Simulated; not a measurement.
# The cost of calculations on CH3CuOS

CH3CuOS (SMILES SC=[O+][CuH-]) has 7 atoms, and is taken here as neutral and with spin multiplicity 1. A run at the r²SCAN-D4/def2-SVP level (92 basis functions) finished in 1.2 s, on 2 threads of an Intel Xeon 6975P-C (Granite Rapids). Every run below took under ten seconds.

Neighbour distances include: Cu–O 1.81 Å, C–S 1.74 Å, C–O 1.24 Å, Cu–H 1.44 Å. Single points, computed with an electronic-structure code. Hardware for each run: 2 threads of an Intel Xeon 6975P-C (Granite Rapids).
- r²SCAN-D4 (def2-SVP, 92 functions; no search from other starts): 1.2 s; energy −2153.27281 hartree, HOMO–LUMO gap 1.73 eV
- HF (STO-3G, 40 functions): 0.89 s; energy −2126.31235 hartree

No ratio is drawn from the two times, since the runs differ in settings.

The r²SCAN-D4/def2-SVP run was launched with `dft run input.yaml --threads 2 --pin off --max-ram 4350MiB --events-out events.jsonl --progress --plain --runs-dir runs`.

Times are wall-clock times, each measured once on a host shared with other jobs, which makes it rough. The times of the program are those of a development build of December 2026. Unless noted, its times include a search for a lower state from other starts. Results belong to these settings; their convergence is not shown here.
